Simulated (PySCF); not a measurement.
# What HF and B3LYP cost for CHLaO2

CHLaO2 has 5 atoms, and is taken here with a charge of +2 and with spin multiplicity 1. A run at the B3LYP level (80 basis functions) finished in 3.0 s in PySCF, on 2 threads of an Arm Neoverse V1, building on an earlier run.

Neighbour distances: La–O 2.28 Å, La–C 2.68 Å, C–O 1.30 Å, C–H 1.12 Å. Single points with forces, run with PySCF 2.14.0. Settings: La lcecp-1-SVP with ECP46, O def2-SVP, C def2-SVP, H def2-SVP (80 functions); density fitting; started from an earlier run. Each one ran with 2 threads of an Arm Neoverse V1.
- HF: 1.8 s; energy −218.66032 hartree, HOMO–LUMO gap 13.09 eV
- B3LYP: 3.0 s; energy −220.01351 hartree, HOMO–LUMO gap 5.81 eV
- TPSSh: 4.2 s; energy −220.01735 hartree, HOMO–LUMO gap 5.17 eV
- ωB97X: 3.9 s; energy −219.96063 hartree, HOMO–LUMO gap 10.98 eV

No ratio to HF is drawn for B3LYP, TPSSh or ωB97X, because of a start from an earlier run.

The B3LYP run was launched with `OMP_NUM_THREADS=2 python run.py`.

Each time is the wall time of a single run on a host shared with other jobs, which makes it rough. Results belong to these settings; their convergence is not shown here.
